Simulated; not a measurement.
# Timings for Si2SbH7O: r²SCAN and PBE0

Si2SbH7O (SMILES [SiH3]O[SiH2][SbH2]) has 11 atoms, and is taken here as neutral and with spin multiplicity 3, which need not be its ground state. A run at the PBE0/def2-TZVPD level (245 basis functions) finished in 48 s, on 2 threads of an Intel Xeon Platinum 8259CL (Cascade Lake). Every run below took under a minute.

Neighbour distances: Si–Sb 2.58 Å, Si–O 1.66 Å, Sb–H 1.72 Å, Si–H 1.49 to 1.50 Å. Single point, run with an electronic-structure code. Settings: def2-TZVPD (245 functions); unrestricted; core potential. PBE0 took 48 s on 2 threads of an Intel Xeon Platinum 8259CL (Cascade Lake). Result: energy −898.30169 hartree.

Another geometry was used too. Neighbour distances: Si–Sb 2.54 Å, Si–O 1.62 Å, Sb–H 1.69 Å, Si–H 1.46 Å. Single point, computed with an electronic-structure code. Settings: def2-SVP (111 functions); unrestricted; no search from other starts; core potential. r²SCAN-D4 took 4.8 s on 2 threads of an Intel Xeon Platinum 8259CL (Cascade Lake). Result: energy −898.30590 hartree.

The PBE0/def2-TZVPD run was launched with `dft run input.yaml --threads 2 --pin off --max-ram 4350MiB --events-out events.jsonl --progress --plain --runs-dir runs`.

Each time is the wall time of a single run on a shared host, where other jobs can slow it. The program was a development build of December 2026, and later builds may differ in speed. Unless noted, its times include a search for a lower state from other starts. The results hold for the settings shown, and need not be converged.
